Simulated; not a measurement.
# Cs4Cl4: results and run times by method

Cs4Cl4 has 8 atoms, and is taken here with a charge of −1 and with spin multiplicity 2. A run at the RPA@PBE/def2-TZVPD level (312 basis functions) took 38 s, on 4 threads of an Arm Neoverse V2, building on an earlier run.

Neighbour distances: Cs–Cs 4.96 Å, Cs–Cl 3.30 Å. Single points, computed with an electronic-structure code. Settings: def2-TZVPD (312 functions); unrestricted; no search from other starts; core potential; started from an earlier run. Hardware for each run: 4 threads of an Arm Neoverse V2.

| Method | Energy (hartree) | Correlation energy (hartree) | Wall time | Notes |
| --- | --- | --- | --- | --- |
| PBE-D4 | −1921.22860 | – | 23 s | also forces |
| revPBE-D4 | −1921.73817 | – | 21 s |  |
| r²SCAN-D4 | −1921.88054 | – | 47 s |  |
| LC-ωPBE | −1921.55479 | – | 25 s |  |
| PBE0-D4 | −1921.35190 | – | 32 s |  |
| PBE-QIDH | −1920.77726 | – | 42 s | 20 frozen orbitals |
| MP2 | −1919.18062 | −1.22657 | 20 s | 20 frozen orbitals |
| RPA@PBE | −1919.84547 | −1.95414 | 38 s | 20 frozen orbitals |

No ratio to PBE-D4 is drawn for the higher levels, since the runs differ in settings. The highest filled level lies above zero in at least one run, where the extra charge is then held only by the finite basis.

The RPA@PBE run was launched with `dft run in.yaml --threads 4 --pin off --events-out ev --progress --plain --max-ram 4787MiB`.

Each time is the wall time of a single run on a shared host, where other jobs can slow it. The program was a development build of December 2026, and later builds may differ in speed. Results belong to these settings; their convergence is not shown here.
